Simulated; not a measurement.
How long does CCSDT(Q) take for GaBH?

GaBH has 3 atoms, and is taken here with a charge of +1 and with spin multiplicity 3, which need not be its ground state. A run at the CCSDT(Q)/cc-pVDZ level (46 basis functions) needed 55 s, on 1 thread of an Intel Xeon at 2.5 GHz.

Neighbour distances: Ga–B 2.18 Å, B–H 1.20 Å. Single points, run with an electronic-structure code. Hardware for each run: 1 thread of an Intel Xeon at 2.5 GHz.

Method    Basis                   Energy (hartree)  Correlation energy (hartree)  Wall time  Notes
PBE       cc-pVDZ (46 functions)  −1949.50998       –                             20 s       unrestricted
r²SCAN    cc-pVDZ (46 functions)  −1949.81393       –                             57 s       unrestricted; also forces
HF        cc-pVDZ (46 functions)  −1948.12121       –                             12 s       unrestricted
B3LYP     cc-pVDZ (46 functions)  −1949.90226       –                             26 s       unrestricted
r²SCAN0   cc-pVDZ (46 functions)  −1949.78898       –                             69 s       unrestricted
ωB97X-V   cc-pVDZ (46 functions)  −1949.65443       –                             77 s       unrestricted
B2PLYP    cc-pVDZ (46 functions)  −1949.40248       –                             31 s       15 frozen orbitals; unrestricted
MP2       6-31G* (52 functions)   −1948.19008       −0.32789                      15 s       no frozen orbitals; restricted open-shell; also forces
RPA@PBE   cc-pVDZ (46 functions)  −1948.28920       −0.19339                      35 s       15 frozen orbitals; unrestricted
CCSD(T)   cc-pVDZ (46 functions)  −1948.22629       −0.10508                      36 s       15 frozen orbitals; unrestricted; also forces
CCSDT(Q)  cc-pVDZ (46 functions)  −1948.22755       −0.10634                      55 s       15 frozen orbitals; unrestricted

No ratio to PBE/cc-pVDZ is drawn for the higher levels, because of different settings or searches for a lower state. CCSDT(Q)/cc-pVDZ lies 1.26 millihartree below CCSD(T)/cc-pVDZ. A busy host probably lengthened the run of HF/cc-pVDZ.

The CCSDT(Q)/cc-pVDZ run was launched with:
    dft run in.yaml --threads 1 --pin off --events-out ev --progress --plain --max-ram 2393MiB

Times are wall-clock times, each measured once on a host shared with other jobs, which makes it rough. The program was a development build of December 2026, and later builds may differ in speed. Unless noted, its times include a search for a lower state from other starts. Results belong to these settings; their convergence is not shown here.
